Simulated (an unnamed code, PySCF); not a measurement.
# What r²SCAN and CCSD(T) cost for C3H7BOSi

C3H7BOSi (SMILES C#CBO[SiH2]C) has 13 atoms, and is taken here as neutral and with spin multiplicity 1. A run at the CCSD(T)/def2-SVP level (123 basis functions) finished in 26 s in the unnamed code, on 2 threads of an Intel Xeon at 2.7 GHz.

Neighbour distances include: Si–O 1.70 Å, Si–C 1.86 Å, B–O 1.35 Å, C–C 1.22 Å. Single points, run with the unnamed code. Hardware for each run: 2 threads of an Intel Xeon at 2.7 GHz.

| Method | Basis | Energy (hartree) | Correlation energy (hartree) | Wall time | Notes |
| --- | --- | --- | --- | --- | --- |
| MP2 | def2-TZVPP (295 functions) | −507.23598 | −0.92954 | 16 s | 10 frozen orbitals |
| CCSD(T) | def2-SVP (123 functions) | −506.78548 | −0.83681 | 26 s | 10 frozen orbitals |

No ratio is drawn from the two times, since the runs differ in settings.

Another geometry was used too. Neighbour distances include: Si–O 1.62 Å, Si–C 1.90 Å, B–O 1.32 Å, C–C 1.20 Å. NMR calculation with field gradients, computed with PySCF 2.14.0 (with in-house routines). Settings: pcSseg-1 (144 functions); density fitting; PBE0. Result: mean C shielding 120.8 ppm, mean H shielding 28.92 ppm, HOMO–LUMO gap 6.93 eV.

Neighbour distances include: Si–O 1.62 Å, Si–C 1.90 Å, B–O 1.32 Å, C–C 1.20 Å. Single point, run with the unnamed code. Settings: def2-SVP (123 functions); no search from other starts. r²SCAN-D4 took 2.6 s on 2 threads of an Intel Xeon at 2.7 GHz. Result: energy −507.70497 hartree.

The CCSD(T)/def2-SVP run was launched with `dft run input.yaml --threads 2 --pin off --max-ram 4350MiB --events-out events.jsonl --progress --plain --runs-dir runs`.

Times are wall-clock times, each measured once on a shared host, where other jobs can slow it. The times of the unnamed code are those of a development build of December 2026. Unless noted, its times include a search for a lower state from other starts. The results hold for the settings shown, and need not be converged.
